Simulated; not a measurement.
How long does r²SCAN take for BeGaSiSbH4?

BeGaSiSbH4 has 8 atoms, and is taken here as neutral and with spin multiplicity 1. A run at the r²SCAN-D4/def2-SVP level (105 basis functions) finished in 2.1 s, on 2 threads of an Intel Xeon at 2.7 GHz. Every run below took under ten seconds.

Neighbour distances include: Si–Sb 2.50 Å, Be–Sb 2.59 Å, Ga–Si 2.90 Å, Si–H 1.51 Å. Single points, run with an electronic-structure code. Each one ran with 2 threads of an Intel Xeon at 2.7 GHz.

Method     Basis                     Energy (hartree)  Wall time  Notes
r²SCAN-D4  def2-SVP (105 functions)  −2471.31372       2.1 s      no search from other starts; core potential
HF         STO-3G (63 functions)     −8454.36720       6.0 s

No ratio is drawn from the two times, since the runs differ in settings.

The r²SCAN-D4/def2-SVP run was launched with:
    dft run input.yaml --threads 2 --pin off --max-ram 4350MiB --events-out events.jsonl --progress --plain --runs-dir runs

Times are wall-clock times, each measured once on a host shared with other jobs, which makes it rough. The times of the program are those of a development build of December 2026. Unless noted, its times include a search for a lower state from other starts. Results belong to these settings; their convergence is not shown here.
